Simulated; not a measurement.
# How long does HSE06 take for Hf32NHO63?

The system is a supercell of composition Hf32NHO63 with a charge of −1 per cell. A run at the HSE06 level (97 atoms, 1×1×1 k mesh) finished in 72 s, on one NVIDIA H100 GPU and 4 threads of an AMD EPYC 7R13 (Zen 3), building on an earlier run. Every run below took under five minutes.

Cell: 97 atoms, edges of 10.323, 10.425 and 10.705 Å, angles of 90°, 99.7° and 90°, 11.71 Å³ per atom. Single points with forces, run with an electronic-structure code. Settings: spin-polarised; total moment held. Hardware for each run: one NVIDIA H100 GPU and 4 threads of an AMD EPYC 7R13 (Zen 3).
- PBE (plane waves to 420 eV with PAW (an earlier set); 2×2×2 shifted mesh; started from an earlier run; also populations, field gradients and analysis of states): 37 s; no gap, largest force 0.085 eV/Å, net moment 1.00 μB
- r²SCAN (plane waves to 500 eV with PAW (an earlier set); 1×1×1 mesh): 7.4 s; gap 0.08 eV, largest force 0.317 eV/Å, net moment 1.00 μB
- HSE06 (plane waves to 420 eV with PAW (an earlier set); 1×1×1 mesh; started from an earlier run; also populations, field gradients and analysis of states): 72 s; gap 0.28 eV, largest force 0.370 eV/Å, net moment 1.00 μB

No ratio to PBE is drawn for r²SCAN or HSE06, since the runs differ in settings. At one k point in this cell, the results of HSE06 may be off.

Each time is the wall time of a single run on a shared host, where other jobs can slow it. Other jobs may have used the GPU too. The program was a development build of December 2026, and later builds may differ in speed. With spin, its times can include a search for a lower state. Gaps lie between the cell's highest filled and lowest empty level on the k mesh. The results hold for the settings shown, and need not be converged.
